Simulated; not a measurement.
# The cost of calculations on CGeOS

CGeOS (SMILES S=[C]1[O][Ge]1) has 4 atoms, and is taken here as neutral and with spin multiplicity 1. A run at the CCSD(T)/def2-TZVPP level (152 basis functions) took 41 s, on 1 thread of an Intel Xeon Platinum 8488C (Sapphire Rapids). Every run below took under a minute.

Neighbour distances: Ge–O 1.93 Å, Ge–C 1.97 Å, C–S 1.61 Å, C–O 1.32 Å. Single points, computed with an electronic-structure code. Hardware for each run: 1 thread of an Intel Xeon Platinum 8488C (Sapphire Rapids).
- PBE0 (def2-TZVPD, 177 functions; also forces): 6.0 s; energy −2588.01560 hartree, HOMO–LUMO gap 2.45 eV, dipole 4.61 D
- CCSD(T) (def2-TZVPP, 152 functions; 16 frozen orbitals): 41 s; energy −2586.45438 hartree, correlation energy −0.82938 hartree

No ratio is drawn from the two times, since the runs differ in settings.

Another geometry was used too. Neighbour distances: Ge–O 1.87 Å, Ge–C 1.94 Å, C–S 1.60 Å, C–O 1.33 Å. Single point, computed with an electronic-structure code. Settings: def2-SVP (78 functions); no search from other starts. r²SCAN-D4 took 1.3 s on 1 thread of an Intel Xeon Platinum 8488C (Sapphire Rapids). Result: energy −2587.91710 hartree.

The CCSD(T)/def2-TZVPP run was launched with `dft run input.yaml --threads 1 --pin off --max-ram 2610MiB --events-out events.jsonl --progress --plain --runs-dir runs`.

Times are wall-clock times, each measured once on a shared host, where other jobs can slow it. The times of the program are those of a development build of December 2026. Unless noted, its times include a search for a lower state from other starts. The results hold for the settings shown, and need not be converged.
